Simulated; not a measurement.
# The cost of calculations on C10H21CuS

C10H21CuS has 33 atoms, and is taken here with a charge of −1 and with spin multiplicity 2. A run at the PBE0-D4/def2-SVP level (294 basis functions) needed 50 s, on 4 threads of an Arm Neoverse N1. Every run below took under five minutes.

Neighbour distances: Cu–S 2.11 Å, C–S 1.84 Å, C–C 1.52 to 1.53 Å, C–H 1.10 to 1.11 Å. Single points, run with an electronic-structure code. Settings: unrestricted; no search from other starts. Each one ran with 4 threads of an Arm Neoverse N1.

| Method | Basis | Energy (hartree) | Wall time | Notes |
| --- | --- | --- | --- | --- |
| PBE-D4 | def2-SVP (294 functions) | −2430.85768 | 24 s | started from an earlier run |
| PBE0-D4 | def2-SVP (294 functions) | −2430.97915 | 50 s |  |
| r²SCANh | def2-SVPD (429 functions) | −2431.54073 | 2.8 min |  |

No ratio to PBE-D4/def2-SVP is drawn for PBE0-D4/def2-SVP or r²SCANh/def2-SVPD, since the runs differ in settings. The highest filled level lies above zero in at least one run, where the extra charge is then held only by the finite basis.

The PBE0-D4/def2-SVP run was launched with `dft run in.yaml --threads 4 --pin off --events-out ev --progress --plain --max-ram 6963MiB`.

Times are wall-clock times, each measured once on a shared host, where other jobs can slow it. The times of the program are those of a development build of December 2026. Results belong to these settings; their convergence is not shown here.
